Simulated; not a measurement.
# What r²SCAN and PBE0 cost for NaMgPH2

NaMgPH2 (SMILES [Na][PH][MgH]) has 5 atoms, and is taken here as neutral and with spin multiplicity 3, which need not be its ground state. A run at the PBE0/def2-TZVPD level (131 basis functions) needed 9.9 s, on 1 thread of an Arm Neoverse V2. Every run below took under a minute.

Neighbour distances: Mg–P 2.40 Å, Na–P 2.62 Å, P–H 1.44 Å, Mg–H 1.72 Å. Single point, run with an electronic-structure code. Settings: def2-TZVPD (131 functions); unrestricted. PBE0 took 9.9 s on 1 thread of an Arm Neoverse V2. Result: energy −704.52235 hartree.

Another geometry was used too. Neighbour distances: Mg–P 2.36 Å, Na–P 2.55 Å, P–H 1.38 Å, Mg–H 1.65 Å. Single point, run with an electronic-structure code. Settings: def2-SVP (61 functions); unrestricted; no search from other starts. r²SCAN-D4 took 3.9 s on 1 thread of an Arm Neoverse V2. Result: energy −704.52639 hartree.

The PBE0/def2-TZVPD run was launched with `dft run input.yaml --threads 1 --pin off --max-ram 2610MiB --events-out events.jsonl --progress --plain --runs-dir runs`.

Times are wall-clock times, each measured once on a host shared with other jobs, which makes it rough. The times of the program are those of a development build of December 2026. Unless noted, its times include a search for a lower state from other starts. The results hold for the settings shown, and need not be converged.
